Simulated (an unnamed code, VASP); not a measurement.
# The cost of calculations on Be2ZrTe4

The system is a crystal of composition Be2ZrTe4. A relaxation of cell and atoms at the r²SCAN+rVV10 level (7 atoms, 4×6×4 k mesh) took 3.6 min in the unnamed code, on 4 threads of an Arm Neoverse V1.

Starting cell: 7 atoms, space group P2/m, edges of 6.550, 3.767 and 6.925 Å, angles of 90°, 103.2° and 90°, 23.77 Å³ per atom. Relaxation of cell and atoms, computed with the unnamed code. Further output: fields on a grid. Settings: plane waves to 500 eV with PAW; a 4×6×4 k mesh; no spin polarisation. r²SCAN+rVV10 took 3.6 min on 4 threads of an Arm Neoverse V1. Result: relaxed volume 25.77 Å³/atom, no gap.

The cell is the same as at the start above. Single point with forces and stress, run with VASP 6.6.1. Settings: plane waves to 600 eV with PAW (Be, Te, Zr_sv); a 4×6×4 k mesh; no spin polarisation; PBEsol, with 1 MPI rank on an AMD EPYC (Zen 5). Result: no gap, pressure 0.1 GPa, largest force 0.023 eV/Å.

The r²SCAN+rVV10 run was launched with `dft run input.yaml --threads 4 --pin off --max-ram 4608MiB --backend cpu --events-out ev --progress --plain --runs-dir out`.

Times are wall-clock times, each measured once on a host shared with other jobs, which makes it rough. The unnamed code was a development build of December 2026, and later builds may differ in speed. Results belong to these settings; their convergence is not shown here.
